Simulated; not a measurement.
# Timings for LiPt7: PBE and r²SCAN

The system is a crystal of composition LiPt7. A relaxation of cell and atoms at the r²SCAN level (8 atoms, 8×8×8 k mesh) finished in 2.4 min, on 1 thread of an Arm Neoverse V2. Every run below took under five minutes.

Starting cell: 8 atoms, space group Fm-3m, edges of 5.556 Å, angles of 60°, 15.16 Å³ per atom. Relaxations of cell and atoms, run with an electronic-structure code. Settings: an 8×8×8 k mesh; no spin polarisation. Hardware for each run: 1 thread of an Arm Neoverse V2.
- PBE (plane waves to 420 eV with PAW): 50 s; relaxed volume 15.14 Å³/atom, no gap
- r²SCAN (plane waves to 500 eV with PAW): 2.4 min; relaxed volume 14.80 Å³/atom, no gap

No ratio is drawn from the two times, since the runs differ in settings.

The r²SCAN run was launched with `dft run input.yaml --threads 1 --pin off --max-ram 2560MiB --backend cpu --events-out ev --progress --plain --runs-dir out`.

Times are wall-clock times, each measured once on a shared host, where other jobs can slow it. The program was a development build of December 2026, and later builds may differ in speed. The results hold for the settings shown, and need not be converged.
